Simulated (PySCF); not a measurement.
# C7H18Si: results and run times by method

C7H18Si (SMILES CCC[SiH2]C(C)(C)C) has 26 atoms, and is taken here as neutral and with spin multiplicity 1. An NMR calculation at the B3LYP/pcSseg-1 level (233 basis functions) finished in 47 s in PySCF, on 1 thread of an Arm Neoverse V2. Every run below took under a minute.

Neighbour distances: Si–C 1.89 to 1.91 Å, C–C 1.52 to 1.53 Å, Si–H 1.50 Å, C–H 1.10 to 1.11 Å. NMR calculations, run with PySCF 2.14.0 (with in-house routines). Settings: pcSseg-1 (233 functions); density fitting. Each one ran with 1 thread of an Arm Neoverse V2.
- B3LYP: 47 s; mean C shielding 155.7 ppm, mean H shielding 30.09 ppm, HOMO–LUMO gap 8.29 eV
- PBE0 (continuum solvent, chloroform): 51 s; mean C shielding 162.3 ppm, mean H shielding 29.96 ppm, HOMO–LUMO gap 8.76 eV

No ratio is drawn from the two times, since the runs differ in settings.

Each time is the wall time of a single run on a host shared with other jobs, which makes it rough. The results hold for the settings shown, and need not be converged.
